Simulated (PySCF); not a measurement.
# GdNH6O3: results and run times by method

GdNH6O3 has 11 atoms, and is taken here with a charge of −1 and with spin multiplicity 1. A run at the ωB97X level (117 basis functions) took 10 s in PySCF, on 2 threads of an Intel Xeon Platinum 8488C (Sapphire Rapids), building on an earlier run.

Neighbour distances: Gd–O 2.28 Å, Gd–N 2.73 Å, O–H 0.96 Å, N–H 1.02 Å. Single points with forces, computed with PySCF 2.14.0. Settings: Gd lcecp-0-SVP with ECP54, O def2-SVP, H def2-SVP, N def2-SVP (117 functions); density fitting; 8 f electrons in the core, outside the multiplicity; started from an earlier run. Hardware for each run: 2 threads of an Intel Xeon Platinum 8488C (Sapphire Rapids).
- TPSS: 14 s; energy −313.89282 hartree, HOMO–LUMO gap 2.73 eV
- ωB97X: 10 s; energy −313.80471 hartree, HOMO–LUMO gap 8.46 eV

No ratio is drawn from the two times, because of a start from an earlier run. The highest filled level lies above zero in at least one run, where the extra charge is then held only by the finite basis.

The ωB97X run was launched with `OMP_NUM_THREADS=2 python run.py`.

Times are wall-clock times, each measured once on a shared host, where other jobs can slow it. Results belong to these settings; their convergence is not shown here.
